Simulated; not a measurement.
# The cost of calculations on SnSiH5OCl

SnSiH5OCl (SMILES [OH][SnH2][SiH2]Cl) has 9 atoms, and is taken here as neutral and with spin multiplicity 1. A run at the CCSD(T)/def2-TZVPP level (235 basis functions) needed 2.6 min, on 4 threads of an Arm Neoverse V1.

Neighbour distances include: Sn–Si 2.58 Å, Sn–O 1.97 Å, Si–Cl 2.06 Å, Sn–H 1.70 to 1.72 Å. Single points, computed with an electronic-structure code. Settings: core potential. Hardware for each run: 4 threads of an Arm Neoverse V1.

| Method | Basis | Energy (hartree) | Correlation energy (hartree) | HOMO–LUMO gap (eV) | Dipole (D) | Wall time | Notes |
| --- | --- | --- | --- | --- | --- | --- | --- |
| PBE-D4 | def2-TZVPP (235 functions) | −1041.91233 | – | 4.64 | 2.22 | 2.5 s | also forces |
| r²SCAN-D4 | def2-TZVPP (235 functions) | −1042.32191 | – | 5.22 | 2.35 | 5.5 s | also forces |
| PBE0-D4 | def2-TZVPP (235 functions) | −1041.98944 | – | 6.70 | – | 3.0 s |  |
| ωB97M-V | def2-TZVPP (235 functions) | −1042.20714 | – | 10.34 | 2.46 | 12 s | also forces |
| ωB97X-V | def2-TZVPP (235 functions) | −1042.17704 | – | 10.81 | – | 8.5 s |  |
| B2PLYP | def2-TZVPP (235 functions) | −1041.82069 | – | – | – | 5.0 s | 15 frozen orbitals |
| MP2 | def2-QZVPP (429 functions) | −1040.84773 | −1.15021 | – | – | 17 s | 15 frozen orbitals |
| CCSD(T) | def2-TZVPP (235 functions) | −1040.62704 | −0.95742 | – | – | 2.6 min | 15 frozen orbitals |

With matching settings and hardware, r²SCAN-D4/def2-TZVPP took about 2.2 times as long as PBE-D4/def2-TZVPP, and ωB97M-V/def2-TZVPP about 4.9 times. No ratio to PBE-D4/def2-TZVPP is drawn for the other higher levels, since the runs differ in settings.

The CCSD(T)/def2-TZVPP run was launched with `dft run in.yaml --threads 4 --pin off --events-out ev --progress --plain --max-ram 10444MiB`.

Each time is the wall time of a single run on a host shared with other jobs, which makes it rough. The times of the program are those of a development build of December 2026. Unless noted, its times include a search for a lower state from other starts. The results hold for the settings shown, and need not be converged.
